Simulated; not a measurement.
# Timings for CH5F2NSi: PBE, CCSD(T) and more

CH5F2NSi (SMILES FCN[SiH2]F) has 10 atoms, and is taken here as neutral and with spin multiplicity 1. A run at the CCSD(T)/def2-TZVPP level (236 basis functions) took 93 s, on 4 threads of an AMD EPYC 7B13 (Zen 3).

Neighbour distances include: Si–F 1.60 Å, Si–N 1.71 Å, C–F 1.39 Å, C–N 1.41 Å. Single points, run with an electronic-structure code. Each one ran with 4 threads of an AMD EPYC 7B13 (Zen 3).

| Method | Basis | Energy (hartree) | Correlation energy (hartree) | HOMO–LUMO gap (eV) | Dipole (D) | Wall time | Notes |
| --- | --- | --- | --- | --- | --- | --- | --- |
| PBE-D4 | def2-TZVPP (236 functions) | −584.81588 | – | 6.74 | 2.63 | 1.8 s | also forces |
| r²SCAN-D4 | def2-TZVPP (236 functions) | −585.11209 | – | 7.54 | 2.71 | 3.3 s | also forces |
| B3LYP-D4 | def2-TZVPP (236 functions) | −585.31141 | – | 8.50 | 2.80 | 3.0 s | also forces |
| PBE0-D4 | def2-TZVPP (236 functions) | −584.85342 | – | 9.05 | – | 2.2 s |  |
| ωB97X-V | def2-TZVPP (236 functions) | −585.13359 | – | 13.47 | – | 4.6 s |  |
| B2PLYP | def2-TZVPP (236 functions) | −584.97161 | – | – | – | 3.7 s | 9 frozen orbitals |
| MP2 | def2-QZVPP (448 functions) | −584.38464 | −1.08540 | – | – | 13 s | 9 frozen orbitals |
| CCSD(T) | def2-TZVPP (236 functions) | −584.34010 | −1.06424 | – | – | 93 s | 9 frozen orbitals |

At the same numerical settings on the same kind of machine, r²SCAN-D4/def2-TZVPP took about 1.9 times as long as PBE-D4/def2-TZVPP, and B3LYP-D4/def2-TZVPP about 1.7 times. No ratio to PBE-D4/def2-TZVPP is drawn for the other higher levels, since the runs differ in settings.

The CCSD(T)/def2-TZVPP run was launched with `dft run in.yaml --threads 4 --pin off --events-out ev --progress --plain --max-ram 10444MiB`.

Each time is the wall time of a single run on a host shared with other jobs, which makes it rough. The times of the program are those of a development build of December 2026. Unless noted, its times include a search for a lower state from other starts. Results belong to these settings; their convergence is not shown here.
